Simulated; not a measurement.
# What PBE and r²SCAN cost for Sn3S5

The system is a crystal of composition Sn3S5. A run at the r²SCAN level (8 atoms, 6×6×6 k mesh) finished in 68 s, on 1 thread of an Intel Xeon Platinum 8259CL (Cascade Lake). Every run below took under five minutes.

Cell: 8 atoms, space group R32, edges of 7.130 Å, angles of 64°, 34.87 Å³ per atom. Single points with forces and stress, computed with an electronic-structure code. Settings: a 6×6×6 k mesh; no spin polarisation. Each run used 1 thread of an Intel Xeon Platinum 8259CL (Cascade Lake).
- PBE (plane waves to 420 eV with PAW): 31 s; no gap, pressure 0.0 GPa, largest force 0.012 eV/Å
- r²SCAN (plane waves to 500 eV with PAW): 68 s; no gap, pressure −1.2 GPa, largest force 0.200 eV/Å

No ratio is drawn from the two times, since the runs differ in settings.

The r²SCAN run was launched with `dft run input.yaml --threads 1 --pin off --max-ram 2560MiB --backend cpu --events-out ev --progress --plain --runs-dir out`.

Times are wall-clock times, each measured once on a shared host, where other jobs can slow it. The times of the program are those of a development build of December 2026. The results hold for the settings shown, and need not be converged.
